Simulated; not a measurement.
# ZrAl3 at 3 levels of theory: results, times and hardware

The system is a crystal of composition ZrAl3. A relaxation of cell and atoms at the r²SCAN level (8 atoms, 14×14×14 k mesh) finished in 3.8 min, on 4 threads of an Intel Xeon at 2.5 GHz (Skylake/Cascade Lake).

Starting cell: 8 atoms, space group I4/mmm, edges of 9.074 Å, angles of 154.6°, 154.6° and 36.3°, 17.20 Å³ per atom. Relaxations of cell and atoms, computed with an electronic-structure code. Settings: no spin polarisation.

| Method | Basis | k mesh | Relaxed volume (Å³/atom) | Gap (eV) | Wall time | Hardware | Notes |
| --- | --- | --- | --- | --- | --- | --- | --- |
| PBE | PAW, 420 eV | 14×14×14 | 17.46 | none | 6.5 min | 1 thread, Arm Neoverse V1 |  |
| PBEsol | PAW, 420 eV | 12×12×12 | 17.05 | none | 70 s | 4 threads, Arm Neoverse V1 | also fields on a grid |
| r²SCAN | PAW, 500 eV | 14×14×14 | 17.24 | none | 3.8 min | 4 threads, Intel Xeon at 2.5 GHz (Skylake/Cascade Lake) |  |

No ratio to PBE is drawn for r²SCAN, since the runs differ in hardware and settings.

The r²SCAN run was launched with `dft run input.yaml --threads 4 --pin off --max-ram 8192MiB --backend cpu --events-out ev --progress --plain --runs-dir out`.

Times are wall-clock times, each measured once on a host shared with other jobs, which makes it rough. The program was a development build of December 2026, and later builds may differ in speed. Results belong to these settings; their convergence is not shown here.
